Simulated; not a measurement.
# The cost of calculations on SiN2HBr

SiN2HBr (SMILES Br[SiH]1N=N1) has 5 atoms, and is taken here as neutral and with spin multiplicity 1. A run at the CCSD(T)/def2-TZVP level (153 basis functions) needed 28 s, on 1 thread of an Intel Xeon 6975P-C (Granite Rapids).

Neighbour distances: Si–Br 2.20 Å, Si–N 1.80 Å, N–N 1.24 Å, Si–H 1.46 Å. Single points, computed with an electronic-structure code. Each one ran with 1 thread of an Intel Xeon 6975P-C (Granite Rapids).
- PBE0 (def2-TZVPD, 183 functions; also forces): 6.3 s; energy −2973.23685 hartree, HOMO–LUMO gap 4.38 eV, dipole 2.21 D
- CCSD(T) (def2-TZVP, 153 functions; 16 frozen orbitals): 28 s; energy −2971.67245 hartree, correlation energy −0.82588 hartree

No ratio is drawn from the two times, since the runs differ in settings.

Another geometry was used too. Neighbour distances: Si–Br 2.20 Å, Si–N 1.75 Å, N–N 1.24 Å, Si–H 1.42 Å. Single point, run with an electronic-structure code. Settings: def2-SVP (83 functions); no search from other starts. r²SCAN-D4 took 1.3 s on 1 thread of an Intel Xeon 6975P-C (Granite Rapids). Result: energy −2973.13714 hartree, HOMO–LUMO gap 2.33 eV.

The CCSD(T)/def2-TZVP run was launched with `dft run input.yaml --threads 1 --pin off --max-ram 2610MiB --events-out events.jsonl --progress --plain --runs-dir runs`.

Each time is the wall time of a single run on a shared host, where other jobs can slow it. The program was a development build of December 2026, and later builds may differ in speed. Unless noted, its times include a search for a lower state from other starts. The results hold for the settings shown, and need not be converged.
